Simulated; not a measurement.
# CH5SeSi at 11 levels of theory: results, times and hardware

CH5SeSi (SMILES C[SiH][SeH]) has 8 atoms, and is taken here as neutral and with spin multiplicity 2. A run at the CCSD(T)/def2-TZVPP level (191 basis functions) needed 2.1 min, on 4 threads of an Arm Neoverse V2.

Neighbour distances include: Si–Se 2.28 Å, Si–C 1.88 Å, Se–H 1.47 Å, Si–H 1.49 Å. Single points, computed with an electronic-structure code. Settings: unrestricted. Each one ran with 4 threads of an Arm Neoverse V2.

| Method | Basis | Energy (hartree) | Correlation energy (hartree) | Dipole (D) | Wall time | Notes |
| --- | --- | --- | --- | --- | --- | --- |
| LDA | def2-TZVPP (191 functions) | −2727.18782 | – | – | 1.0 s |  |
| revPBE-D4 | def2-TZVPP (191 functions) | −2731.92278 | – | – | 1.8 s |  |
| B97M-V | def2-TZVPP (191 functions) | −2731.66119 | – | – | 8.0 s |  |
| r²SCAN-D4 | def2-TZVPP (191 functions) | −2732.11412 | – | 1.63 | 4.3 s | also forces |
| HSE06-D4 | def2-TZVPP (191 functions) | −2731.71650 | – | – | 2.9 s |  |
| PBE0-D4 | def2-TZVPP (191 functions) | −2731.72316 | – | – | 2.7 s |  |
| r²SCANh-D4 | def2-TZVPP (191 functions) | −2732.10841 | – | – | 4.9 s |  |
| PBE-QIDH | def2-TZVPP (191 functions) | −2731.30760 | – | – | 3.7 s | 15 frozen orbitals |
| MP2 | def2-QZVPP (366 functions) | −2730.52042 | −0.88129 | – | 13 s | 15 frozen orbitals |
| RPA@PBE | def2-TZVPP (191 functions) | −2730.48008 | −0.94483 | – | 3.0 s | 15 frozen orbitals |
| CCSD(T) | def2-TZVPP (191 functions) | −2730.19836 | −0.61747 | – | 2.1 min | 15 frozen orbitals |

No ratio to LDA/def2-TZVPP is drawn for the higher levels, because of different settings or searches for a lower state.

The CCSD(T)/def2-TZVPP run was launched with `dft run in.yaml --threads 4 --pin off --events-out ev --progress --plain --max-ram 10444MiB`.

Times are wall-clock times, each measured once on a host shared with other jobs, which makes it rough. The times of the program are those of a development build of December 2026. Unless noted, its times include a search for a lower state from other starts. Results belong to these settings; their convergence is not shown here.
